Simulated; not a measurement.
The cost of calculations on MgP

MgP has 2 atoms, and is taken here as neutral and with spin multiplicity 6, which need not be its ground state. A run at the CCSD(T)/def2-QZVPP level (133 basis functions) finished in 8.0 s, on 4 threads of an Arm Neoverse V1.

Neighbour distances: Mg–P 2.54 Å. Single points, run with an electronic-structure code. Settings: def2-QZVPP (133 functions); unrestricted.

Method   Energy (hartree)  Correlation energy (hartree)  Wall time  Hardware                    Notes
BLYP     −541.23376        –                             9.0 s      1 thread, Arm Neoverse V1
PBE      −540.95124        –                             3.8 s      1 thread, Arm Neoverse V1
B97M-V   −541.08749        –                             36 s       1 thread, Arm Neoverse V1
r²SCAN   −541.18532        –                             10 s       1 thread, Arm Neoverse V1
HF       −540.23818        –                             3.8 s      1 thread, Arm Neoverse V1
B3LYP    −541.26511        –                             7.0 s      1 thread, Arm Neoverse V1
PBE0     −541.00173        –                             6.0 s      1 thread, Arm Neoverse V1
ωB97M-V  −541.18345        –                             16 s       1 thread, Arm Neoverse V1
B2PLYP   −540.99427        –                             7.0 s      1 thread, Arm Neoverse V1   10 frozen orbitals
CCSD(T)  −540.36008        −0.12189                      8.0 s      4 threads, Arm Neoverse V1  10 frozen orbitals

No ratio to PBE is drawn for the higher levels, because of different hardware or searches for a lower state.

The CCSD(T) run was launched with:
    dft run in.yaml --threads 4 --pin off --events-out ev --progress --plain --max-ram 9574MiB

Each time is the wall time of a single run on a shared host, where other jobs can slow it. The program was a development build of December 2026, and later builds may differ in speed. Unless noted, its times include a search for a lower state from other starts. Results belong to these settings; their convergence is not shown here.
